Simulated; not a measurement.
What PBE and CCSD(T) cost for C4H8Ge

C4H8Ge (SMILES C=[CH][GeH]1[CH2][CH2]1) has 13 atoms, and is taken here as neutral and with spin multiplicity 1. A run at the CCSD(T)/def2-TZVPP level (284 basis functions) finished in 6.0 s, on one NVIDIA H100 GPU and 2 threads of an AMD EPYC 7R13 (Zen 3). Every run below took under ten seconds.

Neighbour distances: Ge–C 1.92 to 1.95 Å, C–C 1.33 to 1.53 Å, Ge–H 1.53 Å, C–H 1.08 to 1.09 Å. Single points, run with an electronic-structure code. Hardware for each run: one NVIDIA H100 GPU and 2 threads of an AMD EPYC 7R13 (Zen 3).

Method     Basis                       Energy (hartree)  Correlation energy (hartree)  HOMO–LUMO gap (eV)  Dipole (D)  Wall time  Notes
PBE-D4     def2-TZVPP (284 functions)  −2233.70141       –                             3.75                0.41        2.2 s      also forces
r²SCAN-D4  def2-TZVPP (284 functions)  −2234.12196       –                             4.12                0.43        2.5 s      also forces
PBE0-D4    def2-TZVPP (284 functions)  −2233.77740       –                             5.69                –           2.3 s
ωB97M-V    def2-TZVPP (284 functions)  −2234.02373       –                             9.79                0.58        4.7 s      also forces
ωB97X-V    def2-TZVPP (284 functions)  −2233.99090       –                             10.03               –           4.1 s
B2PLYP     def2-TZVPP (284 functions)  −2233.70821       –                             –                   –           2.3 s      13 frozen orbitals
MP2        def2-QZVPP (557 functions)  −2232.75526       −1.23382                      –                   –           4.5 s      13 frozen orbitals
CCSD(T)    def2-TZVPP (284 functions)  −2232.48211       −1.00933                      –                   –           6.0 s      13 frozen orbitals

No ratio to PBE-D4/def2-TZVPP is drawn for the higher levels, because of different settings or a GPU on a shared host.

The CCSD(T)/def2-TZVPP run was launched with:
    dft run in.yaml --threads 2 --pin off --events-out ev --progress --plain --max-ram 22528MiB --backend cuda --devices 0, --max-vram 18GiB

Each time is the wall time of a single run on a shared host, where other jobs can slow it. Other jobs may have used the GPU too. The times of the program are those of a development build of December 2026. Unless noted, its times include a search for a lower state from other starts. The results hold for the settings shown, and need not be converged.
